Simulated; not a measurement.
# Ga2Br2F4 at 2 levels of theory: results, times and hardware

Ga2Br2F4 has 8 atoms, and is taken here with a charge of +1 and with spin multiplicity 2. A run at the BHLYP-D3(BJ)/aug-pcseg-2 level (420 basis functions) needed 4.1 min, on 8 threads of an Arm Neoverse V2. Every run below took under five minutes.

Neighbour distances: Ga–Br 2.44 Å, Ga–F 1.73 Å. Single points, computed with an electronic-structure code. Each run used 8 threads of an Arm Neoverse V2.

| Method | Basis | Energy (hartree) | Wall time | Notes |
| --- | --- | --- | --- | --- |
| PBE-D4 | cc-pVTZ-DK (292 functions) | −9498.49098 | 44 s | restricted open-shell |
| BHLYP-D3(BJ) | aug-pcseg-2 (420 functions) | −9397.36160 | 4.1 min | unrestricted |

No ratio is drawn from the two times, since the runs differ in settings.

The BHLYP-D3(BJ)/aug-pcseg-2 run was launched with `dft run in.yaml --threads 8 --pin off --events-out ev --progress --plain --max-ram 18278MiB`.

Each time is the wall time of a single run on a host shared with other jobs, which makes it rough. The times of the program are those of a development build of December 2026. Unless noted, its times include a search for a lower state from other starts. The results hold for the settings shown, and need not be converged.
